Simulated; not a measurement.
What PBE and PBE0 cost for NaHCl

NaHCl has 3 atoms, and is taken here as neutral and with spin multiplicity 2. A run at the PBE0-D4/def2-SVPD level (53 basis functions) needed 2.9 s, on 1 thread of an Arm Neoverse V1. Every run below took under a minute.

No bond of normal length joins Cl, H and Na, which come within 2.66 Å. Single point with forces, computed with an electronic-structure code. Settings: def2-SVPD (53 functions); unrestricted. PBE0-D4 took 2.9 s on 1 thread of an Arm Neoverse V1. Result: energy −622.54461 hartree, dipole 17.78 D.

Another geometry was used too. No bond of normal length joins H, Na and Cl, which come within 3.63 Å. Single point with forces, run with an electronic-structure code. Settings: def2-TZVPD (90 functions); unrestricted. PBE-D4 took 25 s on 1 thread of an Arm Neoverse V2. Result: energy −622.71373 hartree, dipole 9.66 D.

The PBE0-D4/def2-SVPD run was launched with:
    dft run input.yaml --threads 1 --pin off --max-ram 2560MiB --backend cpu --events-out ev --progress --plain --runs-dir out

Each time is the wall time of a single run on a host shared with other jobs, which makes it rough. The times of the program are those of a development build of December 2026. Unless noted, its times include a search for a lower state from other starts. Results belong to these settings; their convergence is not shown here.
